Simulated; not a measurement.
# What PBE and HSE06 cost for ZnGa15N16

The system is a supercell of composition ZnGa15N16 with a charge of −1 per cell. A run at the HSE06 level (32 atoms, 1×1×1 shifted k mesh) took 50 s, on one NVIDIA H100 GPU and 2 threads of an AMD EPYC 7R13 (Zen 3), building on an earlier run. Every run below took under a minute.

Cell: 32 atoms, edges of 6.437, 6.437 and 10.487 Å, angles of 90°, 90° and 120°, 11.76 Å³ per atom. Single points with forces, computed with an electronic-structure code. Settings: a 1×1×1 shifted k mesh; no spin polarisation. Hardware for each run: one NVIDIA H100 GPU and 2 threads of an AMD EPYC 7R13 (Zen 3).

| Method | Basis | Gap (eV) | Largest force (eV/Å) | Wall time | Notes |
| --- | --- | --- | --- | --- | --- |
| PBE | PAW (an earlier set), 550 eV | 4.07 | 0.007 | 14 s |  |
| r²SCAN | PAW (an earlier set), 500 eV | 4.54 | 0.107 | 14 s |  |
| HSE06 | PAW (an earlier set), 420 eV | 5.65 | 0.176 | 50 s | started from an earlier run; also populations and analysis of states |

No ratio to PBE is drawn for r²SCAN or HSE06, since the runs differ in settings. At one k point in this cell, the results of HSE06 may be off.

Each time is the wall time of a single run on a host shared with other jobs, which makes it rough. Other jobs may have used the GPU too. The program was a development build of December 2026, and later builds may differ in speed. Gaps lie between the cell's highest filled and lowest empty level on the k mesh. The 1×1×1 mesh is coarse, and a denser one would cost more. The results hold for the settings shown, and need not be converged.
